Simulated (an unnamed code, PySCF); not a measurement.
# The cost of calculations on C4H12AlNO

C4H12AlNO (SMILES C[N]1CC[O+](C)[AlH2-]1) has 19 atoms, and is taken here as neutral and with spin multiplicity 1.

Neighbour distances include: Al–O 1.94 Å, Al–N 1.83 Å, C–O 1.41 to 1.42 Å, C–N 1.45 Å. Single points, run with the unnamed code. Each one ran with 4 threads of an Arm Neoverse V1.

| Method | Basis | Energy (hartree) | Wall time | Notes |
| --- | --- | --- | --- | --- |
| r²SCAN-D4 | def2-SVP (162 functions) | −531.56430 | 3.0 s | no search from other starts |
| HF | STO-3G (51 functions) | −523.27076 | 0.24 s |  |

No ratio is drawn from the two times, since the runs differ in settings.

Another geometry was used too. Neighbour distances include: Al–O 1.88 Å, Al–N 1.82 Å, C–O 1.40 to 1.42 Å, C–N 1.45 Å. NMR calculation with field gradients and fields on a grid, run with PySCF 2.14.0 (with in-house routines). Settings: pcSseg-1 (186 functions); density fitting; PBE0. Result: mean C shielding 129.3 ppm, mean H shielding 28.15 ppm, HOMO–LUMO gap 5.77 eV.

The r²SCAN-D4/def2-SVP run was launched with `dft run input.yaml --threads 4 --pin off --max-ram 7830MiB --events-out events.jsonl --progress --plain --runs-dir runs`.

Times are wall-clock times, each measured once on a host shared with other jobs, which makes it rough. The unnamed code was a development build of December 2026, and later builds may differ in speed. Unless noted, its times include a search for a lower state from other starts. Results belong to these settings; their convergence is not shown here.
